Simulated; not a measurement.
# The cost of calculations on Ga16BiP15

The system is a periodic cell of composition Ga16BiP15. A run at the r²SCAN level (32 atoms, 4×4×4 k mesh) finished in 40 s, on 8 threads of an Intel Xeon Platinum 8259CL (Cascade Lake). Every run below took under five minutes.

Cell: 32 atoms, space group I-43m, edges of 9.508 Å, angles of 109.5°, 20.68 Å³ per atom. Single points with forces, stress and bands on a path, computed with an electronic-structure code. Settings: a 4×4×4 k mesh; no spin polarisation. Each run used 8 threads of an Intel Xeon Platinum 8259CL (Cascade Lake).

| Method | Basis | Gap (eV) | Pressure (GPa) | Largest force (eV/Å) | Wall time |
| --- | --- | --- | --- | --- | --- |
| PBEsol | PAW, 420 eV | 1.06 | 0.0 | 0.003 | 1.7 min |
| r²SCAN | PAW, 500 eV | 1.44 | 0.6 | 0.035 | 40 s |

No cost ratio is given, since the runs differ in settings.

The r²SCAN run was launched with `dft run input.yaml --threads 8 --pin off --max-ram 22528MiB --backend cpu --events-out ev --progress --plain --runs-dir out`.

Each time is the wall time of a single run on a host shared with other jobs, which makes it rough. The program was a development build of December 2026, and later builds may differ in speed. Gaps are read on the k mesh, which can miss the band edges. Results belong to these settings; their convergence is not shown here.
